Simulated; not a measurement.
C3H8LiSi at 3 levels of theory: results, times and hardware

C3H8LiSi has 13 atoms, and is taken here with a charge of +1 and with spin multiplicity 1. A run at the CCSD(T)/def2-SVP level (109 basis functions) took 14 s, on 2 threads of an Arm Neoverse N1. Every run below took under a minute.

Neighbour distances include: Si–C 1.90 Å, Li–Si 2.65 Å, C–C 1.37 to 1.49 Å, Li–C 2.23 Å. Single points, run with an electronic-structure code. Each run used 2 threads of an Arm Neoverse N1.

Method   Basis                       Energy (hartree)  Correlation energy (hartree)  HOMO–LUMO gap (eV)  Wall time  Notes
PBE0     def2-TZVPD (243 functions)  −415.68154        –                             6.83                16 s       also forces
MP2      def2-TZVPP (266 functions)  −415.16333        −0.66324                      –                   11 s       8 frozen orbitals
CCSD(T)  def2-SVP (109 functions)    −414.86176        −0.59847                      –                   14 s       8 frozen orbitals

No ratio to PBE0/def2-TZVPD is drawn for MP2/def2-TZVPP or CCSD(T)/def2-SVP, since the runs differ in settings.

The CCSD(T)/def2-SVP run was launched with:
    dft run input.yaml --threads 2 --pin off --max-ram 4350MiB --events-out events.jsonl --progress --plain --runs-dir runs

Each time is the wall time of a single run on a shared host, where other jobs can slow it. The times of the program are those of a development build of December 2026. Unless noted, its times include a search for a lower state from other starts. Results belong to these settings; their convergence is not shown here.
